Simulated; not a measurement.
# Cs3Pb3Br3Cl6 at 2 levels of theory: results, times and hardware

The system is an interface cell of composition Cs3Pb3Br3Cl6. A run at the HSE06 level (15 atoms, 4×4×1 k mesh) finished in 57 s, on one NVIDIA H100 GPU and 2 threads of an AMD EPYC 7R13 (Zen 3). Every run below took under a minute.

Cell: 15 atoms, edges of 5.882, 5.882 and 16.883 Å, angles of 90°. Single point with forces, populations and analysis of states, computed with an electronic-structure code. Settings: plane waves to 420 eV with PAW; a 4×4×1 k mesh; no spin polarisation. HSE06 took 57 s on one NVIDIA H100 GPU and 2 threads of an AMD EPYC 7R13 (Zen 3). Result: gap 2.77 eV, largest force 0.005 eV/Å.

Another structure of this composition, at the start: 15 atoms, edges of 5.882, 5.882 and 16.719 Å, angles of 90°. Relaxation of the atoms and part of the cell, computed with an electronic-structure code. Further output: populations and fields on a grid. Settings: plane waves to 420 eV with PAW; a 5×5×1 k mesh; no spin polarisation. PBEsol took 22 s on one NVIDIA H100 GPU and 2 threads of an AMD EPYC 7R13 (Zen 3). Result: gap 2.76 eV.

The HSE06 run was launched with `dft run in.yaml --threads 2 --pin off --max-ram 19000MiB --runs-dir r --events-out ev --progress --plain --backend cuda --devices 0, --max-vram 18GiB`.

Each time is the wall time of a single run on a host shared with other jobs, which makes it rough. Other jobs may have used the GPU too. The program was a development build of December 2026, and later builds may differ in speed. Gaps lie between the cell's highest filled and lowest empty level on the k mesh. Results belong to these settings; their convergence is not shown here.
